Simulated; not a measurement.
# YCu31O16: results and run times by method

The system is a supercell of composition YCu31O16 with a charge of +1 per cell. A run at the HSE06 level (48 atoms, 1×1×1 shifted k mesh) took 30 s, on one NVIDIA GB200 GPU and 8 threads of an Arm Neoverse V2. Every run below took under a minute.

Cell: 48 atoms, edges of 8.445 Å, angles of 90°, 12.55 Å³ per atom. Single point with forces, populations and analysis of states, computed with an electronic-structure code. Settings: plane waves to 420 eV with PAW; a 1×1×1 shifted k mesh; spin-polarised; symmetry off. HSE06 took 30 s on one NVIDIA GB200 GPU and 8 threads of an Arm Neoverse V2. Result: gap 0.64 eV, largest force 0.298 eV/Å, net moment 1.00 μB.

At one k point in this cell, the results of HSE06 may be off.

Starting cell: 48 atoms, edges of 8.445 Å, angles of 90°, 12.55 Å³ per atom. Its atoms' positions may differ from those above. Relaxation of the atoms, run with an electronic-structure code. Further output: populations. Settings: plane waves to 420 eV with PAW; a 1×1×1 shifted k mesh; spin-polarised; symmetry off. PBEsol took 12 s on one NVIDIA GB200 GPU and 8 threads of an Arm Neoverse V2. Result: gap 0.07 eV, net moment 0.93 μB.

The HSE06 run was launched with `dft run in.yaml --threads 8 --pin off --max-ram 118750MiB --runs-dir r --events-out ev --progress --plain --backend cuda --devices 0, --max-vram 170GiB`.

Times are wall-clock times, each measured once on a host shared with other jobs, which makes it rough. Other jobs may have used the GPU too. The program was a development build of December 2026, and later builds may differ in speed. With spin, its times can include a search for a lower state. Gaps lie between the cell's highest filled and lowest empty level on the k mesh. The 1×1×1 mesh is coarse, and a denser one would cost more. Results belong to these settings; their convergence is not shown here.
